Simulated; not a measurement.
# The cost of calculations on Ge2SiNH9

Ge2SiNH9 (SMILES [SiH3][NH][GeH2][GeH3]) has 13 atoms, and is taken here as neutral and with spin multiplicity 1. A run at the MP2/def2-TZVPP level (295 basis functions) took 5.1 s, on 4 threads of an Intel Xeon Platinum 8375C (Ice Lake).

Neighbour distances include: Ge–Ge 2.43 Å, Ge–N 1.84 Å, Si–N 1.74 Å, Ge–H 1.54 Å. Single points, computed with an electronic-structure code. Each run used 4 threads of an Intel Xeon Platinum 8375C (Ice Lake).

| Method | Basis | Energy (hartree) | Correlation energy (hartree) | Wall time | Notes |
| --- | --- | --- | --- | --- | --- |
| MP2 | def2-TZVPP (295 functions) | −4500.29271 | −0.86868 | 5.1 s | 24 frozen orbitals |
| CCSD(T) | def2-SVP (141 functions) | −4499.53247 | −0.81155 | 12 s | 24 frozen orbitals |

No cost ratio is given, since the runs differ in settings.

Another geometry was used too. Neighbour distances include: Ge–Ge 2.39 Å, Ge–N 1.83 Å, Si–N 1.73 Å, Ge–H 1.50 to 1.52 Å. Single point, computed with an electronic-structure code. Settings: pcseg-3 (557 functions). ωB97X took 35 s on 4 threads of an Arm Neoverse V2. Result: energy −4503.90832 hartree, HOMO–LUMO gap 10.71 eV.

Another geometry was used too. Neighbour distances include: Ge–Ge 2.38 Å, Ge–N 1.82 Å, Si–N 1.73 Å, Ge–H 1.50 to 1.52 Å. Single point, run with an electronic-structure code. Settings: def2-SVP (141 functions); no search from other starts. r²SCAN-D4 took 1.2 s on 4 threads of an Intel Xeon Platinum 8375C (Ice Lake). Result: energy −4502.94921 hartree.

The MP2/def2-TZVPP run was launched with `dft run input.yaml --threads 4 --pin off --max-ram 7830MiB --events-out events.jsonl --progress --plain --runs-dir runs`.

Times are wall-clock times, each measured once on a host shared with other jobs, which makes it rough. The program was a development build of December 2026, and later builds may differ in speed. Unless noted, its times include a search for a lower state from other starts. Results belong to these settings; their convergence is not shown here.
